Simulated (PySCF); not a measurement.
How long does WP04 take for C8H14O?

C8H14O (SMILES OC12CCCCC1CC2) has 23 atoms, and is taken here as neutral and with spin multiplicity 1. An NMR calculation at the WP04/6-31G* level (154 basis functions) needed 28 s in PySCF, on 1 thread of an Arm Neoverse N1. Every run below took under five minutes.

Neighbour distances: C–O 1.41 Å, C–C 1.53 to 1.55 Å, O–H 0.97 Å, C–H 1.09 to 1.10 Å. NMR calculation, computed with PySCF 2.14.0 (with in-house routines). Settings: 6-31G* (154 functions); density fitting. WP04 took 28 s on 1 thread of an Arm Neoverse N1. Result: mean C shielding 148.6 ppm, mean H shielding 30.99 ppm, HOMO–LUMO gap 8.57 eV.

The geometry is the same as above. Single point, computed with PySCF 2.14.0 (with in-house routines). Settings: cc-pVDZ (196 functions); density fitting. OPBE took 61 s on 1 thread of an Arm Neoverse N1. Result: energy −388.35811 hartree, HOMO–LUMO gap 6.45 eV, dipole 1.10 D.

Each time is the wall time of a single run on a host shared with other jobs, which makes it rough. The results hold for the settings shown, and need not be converged.
